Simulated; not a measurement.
How long does r²SCAN take for V2SiS3?

The system is a crystal of composition V2SiS3. A run at the r²SCAN level (6 atoms, 12×12×4 k mesh) took 76 s, on 1 thread of an Intel Xeon Platinum 8375C (Ice Lake). Every run below took under five minutes.

Starting cell: 6 atoms, space group P-3m1, edges of 3.571, 3.571 and 8.345 Å, angles of 90°, 90° and 120°, 15.36 Å³ per atom. Relaxation of cell and atoms, computed with an electronic-structure code. Further output: populations and fields on a grid. Settings: plane waves to 420 eV with PAW; a 12×12×4 k mesh; spin-polarised. PBE took 2.6 min on 1 thread of an Intel Xeon Platinum 8375C (Ice Lake). Result: relaxed volume 15.41 Å³/atom, no gap, net moment 2.94 μB.

Another cell: 6 atoms, space group P-3m1, edges of 3.561, 3.561 and 8.420 Å, angles of 90°, 90° and 120°, 15.41 Å³ per atom. Single point with forces, stress and populations, run with an electronic-structure code. Settings: plane waves to 500 eV with PAW; a 12×12×4 k mesh; spin-polarised. r²SCAN took 76 s on 1 thread of an Intel Xeon Platinum 8375C (Ice Lake). Result: no gap, pressure 0.9 GPa, largest force 0.405 eV/Å, net moment 3.55 μB.

The r²SCAN run was launched with:
    dft run input.yaml --threads 1 --pin off --max-ram 2560MiB --backend cpu --events-out ev --progress --plain --runs-dir out

Times are wall-clock times, each measured once on a shared host, where other jobs can slow it. The program was a development build of December 2026, and later builds may differ in speed. With spin, its times can include a search for a lower state. Some runs may not have reached the lowest state. Results belong to these settings; their convergence is not shown here.
